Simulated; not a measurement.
# The cost of calculations on C4H7Li

C4H7Li has 12 atoms, and is taken here as neutral and with spin multiplicity 1. A run at the r²SCAN-D4/def2-SVP level (100 basis functions) took 1.9 s, on 2 threads of an Arm Neoverse V2. Every run below took under ten seconds.

Neighbour distances: C–C 1.33 to 1.52 Å, Li–C 1.89 to 2.52 Å, C–H 1.09 to 1.10 Å. Single points, computed with an electronic-structure code. Each one ran with 2 threads of an Arm Neoverse V2.

| Method | Basis | Energy (hartree) | Wall time | Notes |
| --- | --- | --- | --- | --- |
| r²SCAN-D4 | def2-SVP (100 functions) | −163.86903 | 1.9 s | no search from other starts |
| HF | STO-3G (32 functions) | −160.95363 | 0.12 s |  |

No cost ratio is given, since the runs differ in settings.

The r²SCAN-D4/def2-SVP run was launched with `dft run input.yaml --threads 2 --pin off --max-ram 4350MiB --events-out events.jsonl --progress --plain --runs-dir runs`.

Each time is the wall time of a single run on a shared host, where other jobs can slow it. The times of the program are those of a development build of December 2026. Unless noted, its times include a search for a lower state from other starts. The results hold for the settings shown, and need not be converged.
